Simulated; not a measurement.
# C3H8BNO: results and run times by method

C3H8BNO (SMILES BCOC=NC) has 14 atoms, and is taken here as neutral and with spin multiplicity 1. A run at the CCSD(T)/def2-TZVPP level (298 basis functions) finished in 3.8 min, on 4 threads of an Intel Xeon 6975P-C (Granite Rapids).

Neighbour distances include: C–O 1.33 to 1.43 Å, C–N 1.26 to 1.44 Å, B–C 1.54 Å, C–H 1.09 to 1.10 Å. Single points, computed with an electronic-structure code. Each one ran with 4 threads of an Intel Xeon 6975P-C (Granite Rapids).

| Method | Basis | Energy (hartree) | Correlation energy (hartree) | HOMO–LUMO gap (eV) | Dipole (D) | Wall time | Notes |
| --- | --- | --- | --- | --- | --- | --- | --- |
| PBE-D4 | def2-TZVPP (298 functions) | −273.67102 | – | 3.51 | 0.70 | 2.0 s | also forces |
| r²SCAN-D4 | def2-TZVPP (298 functions) | −273.85554 | – | 4.24 | 0.67 | 2.7 s | also forces |
| PBE0-D4 | def2-TZVPP (298 functions) | −273.69356 | – | 5.97 | – | 2.3 s |  |
| ωB97M-V | def2-TZVPP (298 functions) | −273.89445 | – | 10.18 | 0.74 | 7.0 s | also forces |
| ωB97X-V | def2-TZVPP (298 functions) | −273.93233 | – | 10.53 | – | 5.0 s |  |
| B2PLYP | def2-TZVPP (298 functions) | −273.78495 | – | – | – | 4.3 s | 6 frozen orbitals |
| MP2 | def2-QZVPP (582 functions) | −273.43968 | −1.10834 | – | – | 23 s | 6 frozen orbitals |
| CCSD(T) | def2-TZVPP (298 functions) | −273.44631 | −1.12769 | – | – | 3.8 min | 6 frozen orbitals |

With matching settings and hardware, r²SCAN-D4/def2-TZVPP took about 1.3 times as long as PBE-D4/def2-TZVPP, and ωB97M-V/def2-TZVPP about 3.5 times. No ratio to PBE-D4/def2-TZVPP is drawn for the other higher levels, since the runs differ in settings.

The CCSD(T)/def2-TZVPP run was launched with `dft run in.yaml --threads 4 --pin off --events-out ev --progress --plain --max-ram 10444MiB`.

Times are wall-clock times, each measured once on a shared host, where other jobs can slow it. The program was a development build of December 2026, and later builds may differ in speed. Unless noted, its times include a search for a lower state from other starts. The results hold for the settings shown, and need not be converged.
